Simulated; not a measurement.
# The cost of calculations on Ti24HO48F

The system is a slab of composition Ti24HO48F. A run at the HSE06-D3(BJ) level (74 atoms, 3×2×1 k mesh) needed 45 s, on one NVIDIA H100 GPU and 4 threads of an AMD EPYC 7R13 (Zen 3). Every run below took under a minute.

Cell: 74 atoms, edges of 6.497, 8.877 and 27.775 Å, angles of 90°. Single points, run with an electronic-structure code. Settings: a 3×2×1 k mesh; no spin polarisation. Hardware for each run: one NVIDIA H100 GPU and 4 threads of an AMD EPYC 7R13 (Zen 3).

| Method | Basis | Gap (eV) | Largest force (eV/Å) | Wall time | Notes |
| --- | --- | --- | --- | --- | --- |
| PBE | PAW, 420 eV | 1.72 | 3.608 | 3.4 s | also forces |
| r²SCAN | PAW, 500 eV | 2.00 | 3.798 | 6.2 s | also forces |
| HSE06-D3(BJ) | PAW, 420 eV | 3.04 | – | 45 s |  |

No ratio to PBE is drawn for r²SCAN or HSE06-D3(BJ), since the runs differ in settings. The gap is 1.32 eV wider with HSE06-D3(BJ) than with PBE. The forces show that the atoms are well away from equilibrium.

Times are wall-clock times, each measured once on a host shared with other jobs, which makes it rough. Other jobs may have used the GPU too. The times of the program are those of a development build of December 2026. Gaps lie between the cell's highest filled and lowest empty level on the k mesh. The results hold for the settings shown, and need not be converged.
